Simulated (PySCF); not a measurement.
# How long does PBE0 take for C6H5ClFN?

C6H5ClFN (SMILES Cc1cc(F)cc(Cl)n1) has 14 atoms, and is taken here as neutral and with spin multiplicity 1. An NMR calculation at the PBE0/pcSseg-1 level (185 basis functions) needed 41 s in PySCF, on 1 thread of an Arm Neoverse N1. Every run below took under five minutes.

Neighbour distances include: C–Cl 1.72 Å, C–F 1.34 Å, C–N 1.31 to 1.33 Å, C–C 1.38 to 1.49 Å. NMR calculations, run with PySCF 2.14.0 (with in-house routines). Settings: density fitting. Each run used 1 thread of an Arm Neoverse N1.

| Method | Basis | Mean C shielding (ppm) | Mean H shielding (ppm) | HOMO–LUMO gap (eV) | Wall time | Notes |
| --- | --- | --- | --- | --- | --- | --- |
| OLYP | def2-SVPD (230 functions) | 75.6 | 27.58 | 4.63 | 50 s |  |
| PBE0 | pcSseg-1 (185 functions) | 59.2 | 27.30 | 6.57 | 41 s | also field gradients |
| ωB97X | IGLO-II (241 functions) | 63.9 | 27.87 | 10.80 | 1.8 min |  |

No ratio to OLYP/def2-SVPD is drawn for PBE0/pcSseg-1 or ωB97X/IGLO-II, since the runs differ in settings.

Each time is the wall time of a single run on a host shared with other jobs, which makes it rough. Results belong to these settings; their convergence is not shown here.
